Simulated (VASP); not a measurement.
# How long does r²SCAN take for H2SeO4?

The system is a periodic cell of composition H2SeO4. A run at the r²SCAN level (28 atoms, 5×3×3 k mesh) finished in 2.5 min in VASP, on one NVIDIA H100 GPU and 1 MPI rank on an AMD EPYC 7R13 (Zen 3). Every run below took under five minutes.

Cell: 28 atoms, space group P2_12_12_1, edges of 4.623, 8.181 and 8.542 Å, angles of 90°, 11.54 Å³ per atom. Single points with forces and stress, computed with VASP 6.6.1. Settings: a 5×3×3 k mesh; no spin polarisation. Each one ran with one NVIDIA H100 GPU and 1 MPI rank on an AMD EPYC 7R13 (Zen 3).

| Method | Basis | Gap (eV) | Pressure (GPa) | Largest force (eV/Å) | Wall time | Notes |
| --- | --- | --- | --- | --- | --- | --- |
| LDA | PAW (H, O, Se), 520 eV | 3.30 | −3.0 | 0.680 | 59 s | also field gradients |
| PBE | PAW (H, O, Se), 600 eV | 3.48 | 2.7 | 0.349 | 65 s |  |
| r²SCAN | PAW (H, O, Se), 580 eV | 4.08 | −2.6 | 0.501 | 2.5 min | also field gradients |

No ratio to PBE is drawn for r²SCAN, since the runs differ in settings. The time of r²SCAN includes a first step with PBE, which took 52 s. A busy host probably lengthened the runs of PBE and r²SCAN.

Each step of the r²SCAN run was launched with `mpirun -np 1 vasp_std > vasp.out`.

Times are wall-clock times, each measured once on a host shared with other jobs, which makes it rough. Other jobs may have used the GPU too. Gaps are read on the k mesh, which can miss the band edges. Results belong to these settings; their convergence is not shown here.
